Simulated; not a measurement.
# C6H5FO: results and run times by method

C6H5FO (SMILES O=CC1=CCC=C1F) has 13 atoms, and is taken here as neutral and with spin multiplicity 1. A run at the CCSD(T)/def2-SVP level (137 basis functions) took 26 s, on 4 threads of an Arm Neoverse V2. Every run below took under a minute.

Neighbour distances: C–F 1.33 Å, C–O 1.21 Å, C–C 1.35 to 1.50 Å, C–H 1.09 to 1.12 Å. Single points, run with an electronic-structure code. Each run used 4 threads of an Arm Neoverse V2.
- MP2 (def2-TZVPP, 318 functions; 8 frozen orbitals): 8.1 s; energy −405.94021 hartree, correlation energy −1.41484 hartree
- CCSD(T) (def2-SVP, 137 functions; 8 frozen orbitals): 26 s; energy −405.28311 hartree, correlation energy −1.22657 hartree

No cost ratio is given, since the runs differ in settings.

Another geometry was used too. Neighbour distances: C–F 1.34 Å, C–O 1.20 Å, C–C 1.34 to 1.49 Å, C–H 1.07 to 1.11 Å. Single point, run with an electronic-structure code. Settings: def2-SVP (137 functions); no search from other starts. r²SCAN-D4 took 1.6 s on 4 threads of an Arm Neoverse V2. Result: energy −406.14272 hartree.

The CCSD(T)/def2-SVP run was launched with `dft run input.yaml --threads 4 --pin off --max-ram 7830MiB --events-out events.jsonl --progress --plain --runs-dir runs`.

Times are wall-clock times, each measured once on a host shared with other jobs, which makes it rough. The program was a development build of December 2026, and later builds may differ in speed. Unless noted, its times include a search for a lower state from other starts. The results hold for the settings shown, and need not be converged.
